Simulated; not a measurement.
# AlSi2H3Cl: results and run times by method

AlSi2H3Cl (SMILES [AlH3-][Si]#[Si]Cl) has 7 atoms, and is taken here with a charge of −1 and with spin multiplicity 1. A run at the r²SCAN-D4/def2-SVPD level (123 basis functions) needed 2.2 s, on 2 threads of an Intel Xeon Platinum 8259CL (Cascade Lake). Every run below took under ten seconds.

Neighbour distances: Si–Cl 2.41 Å, Si–Si 2.20 Å, Al–Si 2.43 Å, Al–H 1.61 to 1.64 Å. Single points, computed with an electronic-structure code. Hardware for each run: 2 threads of an Intel Xeon Platinum 8259CL (Cascade Lake).
- r²SCAN-D4 (def2-SVPD, 123 functions; no search from other starts): 2.2 s; energy −1282.93254 hartree, HOMO–LUMO gap 1.22 eV
- HF (STO-3G, 39 functions): 0.24 s; energy −1266.32611 hartree

No cost ratio is given, since the runs differ in settings.

The r²SCAN-D4/def2-SVPD run was launched with `dft run input.yaml --threads 2 --pin off --max-ram 4350MiB --events-out events.jsonl --progress --plain --runs-dir runs`.

Each time is the wall time of a single run on a host shared with other jobs, which makes it rough. The times of the program are those of a development build of December 2026. Unless noted, its times include a search for a lower state from other starts. The results hold for the settings shown, and need not be converged.
